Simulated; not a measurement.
# CH4BFTe: results and run times by method

CH4BFTe (SMILES C[Te]BF) has 8 atoms, and is taken here as neutral and with spin multiplicity 1. A run at the CCSD(T)/def2-TZVPP level (199 basis functions) needed 2.1 min, on 2 threads of an Arm Neoverse V2. Every run below took under five minutes.

Neighbour distances include: C–Te 2.14 Å, B–Te 2.13 Å, B–F 1.32 Å, C–H 1.09 Å. Single points, computed with an electronic-structure code. Settings: core potential. Each one ran with 2 threads of an Arm Neoverse V2.

| Method | Basis | Energy (hartree) | Correlation energy (hartree) | HOMO–LUMO gap (eV) | Dipole (D) | Wall time | Notes |
| --- | --- | --- | --- | --- | --- | --- | --- |
| LDA | def2-TZVPP (199 functions) | −431.66374 | – | 3.81 | – | 1.2 s |  |
| BLYP-D4 | def2-TZVPP (199 functions) | −433.27479 | – | 3.87 | – | 2.1 s |  |
| B97M-V | def2-TZVPP (199 functions) | −433.32359 | – | 4.35 | – | 9.5 s |  |
| r²SCAN-D4 | def2-TZVPP (199 functions) | −433.38122 | – | 4.39 | 1.94 | 4.7 s | also forces |
| HSE06-D4 | def2-TZVPP (199 functions) | −433.18168 | – | 4.98 | – | 2.8 s |  |
| PBE0-D4 | def2-TZVPP (199 functions) | −433.19204 | – | 5.75 | – | 2.7 s |  |
| r²SCAN0-D4 | def2-TZVPP (199 functions) | −433.33526 | – | 6.07 | – | 4.8 s |  |
| PBE-QIDH | def2-TZVPP (199 functions) | −433.00402 | – | – | – | 6.0 s | 7 frozen orbitals |
| MP2 | def2-QZVPP (373 functions) | −432.65577 | −1.19590 | – | – | 16 s | 7 frozen orbitals |
| RPA@PBE | def2-TZVPP (199 functions) | −432.85324 | −1.45139 | – | – | 6.0 s | 7 frozen orbitals |
| CCSD(T) | def2-TZVPP (199 functions) | −432.47350 | −1.02303 | – | – | 2.1 min | 7 frozen orbitals |

On like hardware and at like settings, PBE-QIDH/def2-TZVPP took about 5.0 times as long as LDA/def2-TZVPP, RPA@PBE/def2-TZVPP about 5.0 times and CCSD(T)/def2-TZVPP about 100 times. No ratio to LDA/def2-TZVPP is drawn for r²SCAN-D4/def2-TZVPP or MP2/def2-QZVPP, since the runs differ in settings.

The CCSD(T)/def2-TZVPP run was launched with `dft run in.yaml --threads 2 --pin off --events-out ev --progress --plain --max-ram 4352MiB`.

Each time is the wall time of a single run on a shared host, where other jobs can slow it. The times of the program are those of a development build of December 2026. Unless noted, its times include a search for a lower state from other starts. Results belong to these settings; their convergence is not shown here.
